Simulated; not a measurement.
# Timings for CHCl3W: BLYP, CCSD(T) and more

CHCl3W has 6 atoms, and is taken here as neutral and with spin multiplicity 1. A run at the CCSD(T)/def2-TZVP level (188 basis functions) took 94 s, on 4 threads of an Arm Neoverse V2, building on an earlier run.

Neighbour distances: W–Cl 2.28 Å, W–C 1.75 Å, C–H 1.10 Å. Single points, computed with an electronic-structure code. Settings: def2-TZVP (188 functions); no search from other starts; core potential; started from an earlier run. Hardware for each run: 4 threads of an Arm Neoverse V2.

| Method | Energy (hartree) | Correlation energy (hartree) | HOMO–LUMO gap (eV) | Wall time | Notes |
| --- | --- | --- | --- | --- | --- |
| BLYP-D4 | −1486.58424 | – | 2.64 | 2.2 s |  |
| revPBE-D4 | −1486.42880 | – | 2.71 | 2.0 s |  |
| r²SCAN-D4 | −1486.52339 | – | 3.01 | 5.5 s |  |
| HF | −1483.49081 | – | 11.08 | 2.2 s |  |
| B3LYP-D4 | −1486.66965 | – | 4.25 | 3.3 s |  |
| PBE0-D4 | −1486.08263 | – | 4.69 | 3.3 s |  |
| ωB97X-V | −1486.32367 | – | 9.11 | 9.0 s |  |
| PBE-QIDH | −1485.69586 | – | – | 5.5 s | 16 frozen orbitals |
| RPA@PBE | −1485.12356 | −1.71321 | – | 5.0 s | 16 frozen orbitals |
| CCSD(T) | −1484.69857 | −1.20776 | – | 94 s | 16 frozen orbitals |

No ratio to BLYP-D4 is drawn for the higher levels, because of a start from an earlier run.

The CCSD(T) run was launched with `dft run in.yaml --threads 4 --pin off --events-out ev --progress --plain --max-ram 3916MiB`.

Each time is the wall time of a single run on a shared host, where other jobs can slow it. The times of the program are those of a development build of December 2026. The results hold for the settings shown, and need not be converged.
